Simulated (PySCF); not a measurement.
# Timings for C6H13B: LDA and PBE0

C6H13B (SMILES CB(C)C1CCC1) has 20 atoms, and is taken here as neutral and with spin multiplicity 1. An NMR calculation at the PBE0/pcSseg-1 level (184 basis functions) needed 33 s in PySCF, on 1 thread of an Arm Neoverse V1. Every run below took under a minute.

Neighbour distances: C–C 1.53 to 1.56 Å, B–C 1.58 Å, C–H 1.09 Å. NMR calculations with field gradients, run with PySCF 2.14.0 (with in-house routines). Settings: density fitting.
- LDA (6-31G*, 124 functions; continuum solvent, cyclohexane; also a triplet excitation): 21 s on 1 thread of an Arm Neoverse N1; mean C shielding 174.0 ppm, mean H shielding 30.14 ppm, HOMO–LUMO gap 4.86 eV
- PBE0 (pcSseg-1, 184 functions; also fields on a grid): 33 s on 1 thread of an Arm Neoverse V1; mean C shielding 166.9 ppm, mean H shielding 30.15 ppm, HOMO–LUMO gap 7.30 eV

No ratio is drawn from the two times, since the runs differ in hardware and settings.

Each time is the wall time of a single run on a host shared with other jobs, which makes it rough. Results belong to these settings; their convergence is not shown here.
